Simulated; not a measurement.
# The cost of calculations on C3H6Al2

C3H6Al2 has 11 atoms, and is taken here as neutral and with spin multiplicity 1. A run at the CCSD(T)/def2-SVP level (108 basis functions) took 6.9 s, on 2 threads of an Arm Neoverse V2.

Neighbour distances include: Al–Al 2.98 Å, Al–C 1.96 to 1.97 Å, C–C 1.37 Å, Al–H 1.59 Å. Single points, run with an electronic-structure code. Each run used 2 threads of an Arm Neoverse V2.
- PBE0 (def2-TZVPD, 251 functions; also forces): 12 s; energy −602.43683 hartree, HOMO–LUMO gap 5.31 eV, dipole 0.32 D
- MP2 (def2-TZVPP, 261 functions; 13 frozen orbitals): 7.2 s; energy −601.60318 hartree, correlation energy −0.63822 hartree
- CCSD(T) (def2-SVP, 108 functions; 13 frozen orbitals): 6.9 s; energy −601.26037 hartree, correlation energy −0.59192 hartree

No ratio to PBE0/def2-TZVPD is drawn for MP2/def2-TZVPP or CCSD(T)/def2-SVP, since the runs differ in settings.

Another geometry was used too. Neighbour distances include: Al–Al 2.93 Å, Al–C 2.00 Å, C–C 1.36 Å, Al–H 1.55 Å. Single point, run with an electronic-structure code. Settings: def2-SVP (108 functions); no search from other starts. r²SCAN-D4 took 2.4 s on 2 threads of an Arm Neoverse V2. Result: energy −602.38616 hartree.

The CCSD(T)/def2-SVP run was launched with `dft run input.yaml --threads 2 --pin off --max-ram 4350MiB --events-out events.jsonl --progress --plain --runs-dir runs`.

Each time is the wall time of a single run on a host shared with other jobs, which makes it rough. The times of the program are those of a development build of December 2026. Unless noted, its times include a search for a lower state from other starts. Results belong to these settings; their convergence is not shown here.
